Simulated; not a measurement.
# What PBE and r²SCAN cost for FeCl2

The system is a periodic cell of composition FeCl2. A relaxation of cell and atoms at the r²SCAN level (3 atoms, 16×16×8 k mesh) needed 38 min, on 1 thread of an Intel Xeon Platinum 8375C (Ice Lake).

Starting cell: 3 atoms, edges of 3.529, 3.529 and 6.114 Å, angles of 90.6°, 90.6° and 60.8°, 22.16 Å³ per atom. Relaxations of cell and atoms, run with an electronic-structure code. Further output: populations. Settings: a 16×16×8 k mesh; spin-polarised.
- PBE (plane waves to 420 eV with PAW): 21 min on 1 thread of an Arm Neoverse V1; relaxed volume 24.73 Å³/atom, no gap, net moment 4.00 μB
- r²SCAN (plane waves to 500 eV with PAW): 38 min on 1 thread of an Intel Xeon Platinum 8375C (Ice Lake); relaxed volume 22.36 Å³/atom, gap 0.49 eV, net moment 4.00 μB

No cost ratio is given, since the runs differ in hardware and settings.

The r²SCAN run was launched with `dft run input.yaml --threads 1 --pin off --max-ram 2560MiB --backend cpu --events-out ev --progress --plain --runs-dir out`.

Each time is the wall time of a single run on a shared host, where other jobs can slow it. The times of the program are those of a development build of December 2026. With spin, its times can include a search for a lower state. Gaps are read on the k mesh, which can miss the band edges. Some runs may not have reached the lowest state. Results belong to these settings; their convergence is not shown here.
